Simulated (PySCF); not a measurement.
# What PBE and TPSSh cost for PbH2

PbH2 has 3 atoms, and is taken here with a charge of +2 and with spin multiplicity 1. A run at the TPSSh level (36 basis functions) needed 1.2 s in PySCF, on 2 threads of an Intel Xeon Platinum 8259CL (Cascade Lake), building on an earlier run. Every run below took under ten seconds.

Neighbour distances: Pb–H 1.74 Å. Single points with forces, computed with PySCF 2.14.0. Settings: Pb def2-SVP with ECP60, H def2-SVP (36 functions); density fitting; started from an earlier run. Hardware for each run: 2 threads of an Intel Xeon Platinum 8259CL (Cascade Lake).

| Method | Energy (hartree) | HOMO–LUMO gap (eV) | Wall time |
| --- | --- | --- | --- |
| PBE | −193.18912 | 6.06 | 1.0 s |
| TPSSh | −193.10996 | 7.20 | 1.2 s |

No ratio is drawn from the two times, because of a start from an earlier run.

The TPSSh run was launched with `OMP_NUM_THREADS=2 python run.py`.

Times are wall-clock times, each measured once on a shared host, where other jobs can slow it. Results belong to these settings; their convergence is not shown here.
